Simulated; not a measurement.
# NaHF at 2 levels of theory: results, times and hardware

NaHF has 3 atoms, and is taken here as neutral and with spin multiplicity 2. A run at the PBE0-D4/aug-cc-pVTZ level (119 basis functions) finished in 4.2 s, on 1 thread of an Arm Neoverse V1. Every run below took under ten seconds.

Neighbour distances: Na–F 2.19 Å. No bond of normal length joins NaF and H, which come within 1.38 Å. Single point with forces, run with an electronic-structure code. Settings: aug-cc-pVTZ (119 functions); unrestricted. PBE0-D4 took 4.2 s on 1 thread of an Arm Neoverse V1. Result: energy −262.53192 hartree, dipole 6.70 D.

Another geometry was used too. Neighbour distances: Na–F 2.08 Å. No bond of normal length joins NaF and H, which come within 2.03 Å. Single point with forces, computed with an electronic-structure code. Settings: def2-SVPD (49 functions); unrestricted. PBE-D4 took 1.1 s on 1 thread of an Arm Neoverse V2. Result: energy −262.34263 hartree, dipole 8.58 D.

The PBE0-D4/aug-cc-pVTZ run was launched with `dft run input.yaml --threads 1 --pin off --max-ram 2560MiB --backend cpu --events-out ev --progress --plain --runs-dir out`.

Times are wall-clock times, each measured once on a shared host, where other jobs can slow it. The times of the program are those of a development build of December 2026. Unless noted, its times include a search for a lower state from other starts. Results belong to these settings; their convergence is not shown here.
